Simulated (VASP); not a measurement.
# CsB3H3: results and run times by method

The system is a crystal of composition CsB3H3. A run at the r²SCAN level (14 atoms, 6×6×6 k mesh) finished in 21 min in VASP, with 1 MPI rank on an AMD EPYC 7R43 (Zen 3).

Cell: 14 atoms, space group Fm-3m, edges of 6.880 Å, angles of 60°, 16.45 Å³ per atom. Single points with forces and stress, run with VASP 6.6.1. Settings: plane waves to 520 eV with PAW (B, Cs_sv, H); a 6×6×6 k mesh; no spin polarisation. Hardware for each run: 1 MPI rank on an AMD EPYC 7R43 (Zen 3).
- PBE: 6.2 min; gap 4.33 eV, pressure −0.1 GPa, largest force 0.007 eV/Å
- r²SCAN (also field gradients): 21 min; gap 4.61 eV, pressure −1.0 GPa, largest force 0.090 eV/Å

No ratio is drawn from the two times, since the runs differ in settings. The gap is 0.28 eV wider with r²SCAN than with PBE. The time of r²SCAN includes a first step with PBE, which took 3.1 min. A busy host probably lengthened the runs of PBE and r²SCAN.

Each step of the r²SCAN run was launched with `mpirun -np 1 vasp_std > vasp.out`.

Each time is the wall time of a single run on a shared host, where other jobs can slow it. Gaps are read on the k mesh, which can miss the band edges. The results hold for the settings shown, and need not be converged.
